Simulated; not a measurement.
The cost of calculations on C2HBSn

C2HBSn (SMILES [Sn]=[C]1B=C1) has 5 atoms, and is taken here as neutral and with spin multiplicity 3, which need not be its ground state. A run at the r²SCAN-D4/def2-SVP level (73 basis functions) finished in 4.5 s, on 1 thread of an Arm Neoverse V2. Every run below took under ten seconds.

Neighbour distances: Sn–C 2.08 Å, C–C 1.41 Å, B–C 1.44 to 1.53 Å, C–H 1.07 Å. Single points, computed with an electronic-structure code. Settings: unrestricted. Hardware for each run: 1 thread of an Arm Neoverse V2.

Method     Basis                    Energy (hartree)  Wall time  Notes
r²SCAN-D4  def2-SVP (73 functions)  −315.74148        4.5 s      no search from other starts; core potential
HF         STO-3G (43 functions)    −6062.86507       3.9 s

No ratio is drawn from the two times, since the runs differ in settings.

The r²SCAN-D4/def2-SVP run was launched with:
    dft run input.yaml --threads 1 --pin off --max-ram 2610MiB --events-out events.jsonl --progress --plain --runs-dir runs

Times are wall-clock times, each measured once on a shared host, where other jobs can slow it. The program was a development build of December 2026, and later builds may differ in speed. Unless noted, its times include a search for a lower state from other starts. The results hold for the settings shown, and need not be converged.
